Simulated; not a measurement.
Timings for C5H6F: r²SCAN, CCSD(T) and more

C5H6F (SMILES FC1=CCC[CH+]1) has 12 atoms, and is taken here with a charge of +1 and with spin multiplicity 1. A run at the CCSD(T)/def2-SVP level (114 basis functions) took 18 s, on 2 threads of an Intel Xeon at 2.7 GHz. Every run below took under a minute.

Neighbour distances: C–F 1.30 Å, C–C 1.39 to 1.53 Å, C–H 1.10 to 1.11 Å. Single points, run with an electronic-structure code. Each one ran with 2 threads of an Intel Xeon at 2.7 GHz.

Method   Basis                       Energy (hartree)  Correlation energy (hartree)  Wall time  Notes
MP2      def2-TZVPP (270 functions)  −293.10409        −1.01808                      13 s       6 frozen orbitals
CCSD(T)  def2-SVP (114 functions)    −292.64497        −0.90059                      18 s       6 frozen orbitals

No cost ratio is given, since the runs differ in settings.

Another geometry was used too. Neighbour distances: C–F 1.31 Å, C–C 1.39 to 1.52 Å, C–H 1.08 to 1.10 Å. Single point, run with an electronic-structure code. Settings: def2-SVP (114 functions); no search from other starts. r²SCAN-D4 took 2.0 s on 2 threads of an Intel Xeon at 2.7 GHz. Result: energy −293.28015 hartree.

The CCSD(T)/def2-SVP run was launched with:
    dft run input.yaml --threads 2 --pin off --max-ram 4350MiB --events-out events.jsonl --progress --plain --runs-dir runs

Times are wall-clock times, each measured once on a shared host, where other jobs can slow it. The times of the program are those of a development build of December 2026. Unless noted, its times include a search for a lower state from other starts. Results belong to these settings; their convergence is not shown here.
